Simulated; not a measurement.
# How long does CCSD(T) take for C3H6O2?

C3H6O2 (SMILES CC(O)C=O) has 11 atoms, and is taken here as neutral and with spin multiplicity 1. A run at the CCSD(T)/def2-TZVPP level (239 basis functions) took 1.8 min, on 4 threads of an Arm Neoverse V2.

Neighbour distances: C–O 1.20 to 1.39 Å, C–C 1.50 to 1.52 Å, O–H 0.97 Å, C–H 1.09 to 1.11 Å. Single points, run with an electronic-structure code. Each run used 4 threads of an Arm Neoverse V2.

| Method | Basis | Energy (hartree) | Correlation energy (hartree) | HOMO–LUMO gap (eV) | Dipole (D) | Wall time | Notes |
| --- | --- | --- | --- | --- | --- | --- | --- |
| LDA | def2-TZVPP (239 functions) | −266.30241 | – | 3.98 | – | 0.96 s |  |
| revPBE-D4 | def2-TZVPP (239 functions) | −268.41759 | – | 4.14 | – | 1.4 s |  |
| B97M-V | def2-TZVPP (239 functions) | −268.43159 | – | 4.91 | – | 6.0 s |  |
| r²SCAN-D4 | def2-TZVPP (239 functions) | −268.33091 | – | 4.65 | 2.41 | 3.3 s | also forces |
| HSE06-D4 | def2-TZVPP (239 functions) | −268.16325 | – | 6.06 | – | 2.0 s |  |
| LC-ωPBE | def2-TZVPP (239 functions) | −268.31217 | – | 12.14 | – | 1.8 s |  |
| PBE0-D4 | def2-TZVPP (239 functions) | −268.17738 | – | 6.86 | – | 1.8 s |  |
| PBE-QIDH | def2-TZVPP (239 functions) | −268.13274 | – | – | – | 3.8 s | 5 frozen orbitals |
| MP2 | def2-QZVPP (465 functions) | −267.97614 | −1.04232 | – | – | 17 s | 5 frozen orbitals |
| RPA@PBE | def2-TZVPP (239 functions) | −268.40728 | −1.54253 | – | – | 4.1 s | 5 frozen orbitals |
| CCSD(T) | def2-TZVPP (239 functions) | −267.96209 | −1.04067 | – | – | 1.8 min | 5 frozen orbitals |

At the same numerical settings on the same kind of machine, PBE-QIDH/def2-TZVPP took about 2.6 times as long as revPBE-D4/def2-TZVPP, RPA@PBE/def2-TZVPP about 2.8 times and CCSD(T)/def2-TZVPP about 72 times. No ratio to revPBE-D4/def2-TZVPP is drawn for r²SCAN-D4/def2-TZVPP or MP2/def2-QZVPP, since the runs differ in settings.

The CCSD(T)/def2-TZVPP run was launched with `dft run in.yaml --threads 4 --pin off --events-out ev --progress --plain --max-ram 10444MiB`.

Each time is the wall time of a single run on a shared host, where other jobs can slow it. The program was a development build of December 2026, and later builds may differ in speed. Unless noted, its times include a search for a lower state from other starts. The results hold for the settings shown, and need not be converged.
